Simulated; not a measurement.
# C2H5ClGeSi: results and run times by method

C2H5ClGeSi has 10 atoms, and is taken here with a charge of −1 and with spin multiplicity 2. A run at the B3LYP5/pcseg-2 level (241 basis functions) needed 33 s, on 4 threads of an Arm Neoverse V1. Every run below took under a minute.

Neighbour distances include: Ge–C 2.13 Å, Si–Cl 2.30 Å, Si–C 2.03 Å, C–C 1.36 Å. The geometry need not be a minimum. Single points, run with an electronic-structure code. Settings: unrestricted. Each run used 4 threads of an Arm Neoverse V1.

| Method | Basis | Energy (hartree) | Correlation energy (hartree) | Wall time | Notes |
| --- | --- | --- | --- | --- | --- |
| B3LYP5 | pcseg-2 (241 functions) | −2905.69861 | – | 33 s | density fitting; also forces |
| MP2 | STO-3G (51 functions) | −2869.46077 | −0.17364 | 2.7 s | 21 frozen orbitals |

No ratio is drawn from the two times, since the runs differ in settings. ⟨S²⟩ of the unrestricted determinant reaches 1.79, against 0.75 for a pure spin state.

The B3LYP5/pcseg-2 run was launched with `dft run in.yaml --threads 4 --pin off --events-out ev --progress --plain --max-ram 10444MiB`.

Times are wall-clock times, each measured once on a host shared with other jobs, which makes it rough. The times of the program are those of a development build of December 2026. Unless noted, its times include a search for a lower state from other starts. The results hold for the settings shown, and need not be converged.
